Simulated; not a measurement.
# The cost of calculations on C3H5Si

C3H5Si has 9 atoms, and is taken here with a charge of +1 and with spin multiplicity 1. A run at the CCSD(T)/def2-TZVPP level (205 basis functions) needed 58 s, on 2 threads of an Arm Neoverse V2. Every run below took under a minute.

Neighbour distances: Si–C 1.74 to 1.85 Å, C–C 1.30 Å, C–H 1.09 to 1.10 Å. Single points, computed with an electronic-structure code. Settings: def2-TZVPP (205 functions). Each run used 2 threads of an Arm Neoverse V2.

| Method | Energy (hartree) | Correlation energy (hartree) | HOMO–LUMO gap (eV) | Wall time | Notes |
| --- | --- | --- | --- | --- | --- |
| PBE-D4 | −406.18356 | – | – | 2.0 s |  |
| r²SCAN-D4 | −406.38341 | – | – | 4.4 s |  |
| B3LYP-D4 | −406.51945 | – | – | 2.4 s |  |
| PBE0-D4 | −406.21348 | – | 4.12 | 2.7 s |  |
| ωB97M-V | −406.39998 | – | – | 8.5 s |  |
| CCSD(T) | −405.76994 | −0.64299 | – | 58 s | 8 frozen orbitals |

On like hardware and at like settings, r²SCAN-D4 took about 2.1 times as long as PBE-D4, ωB97M-V about 4.2 times and CCSD(T) about 28 times.

The CCSD(T) run was launched with `dft run in.yaml --threads 2 --pin off --events-out ev --progress --plain --max-ram 4352MiB`.

Times are wall-clock times, each measured once on a shared host, where other jobs can slow it. The program was a development build of December 2026, and later builds may differ in speed. Unless noted, its times include a search for a lower state from other starts. The results hold for the settings shown, and need not be converged.
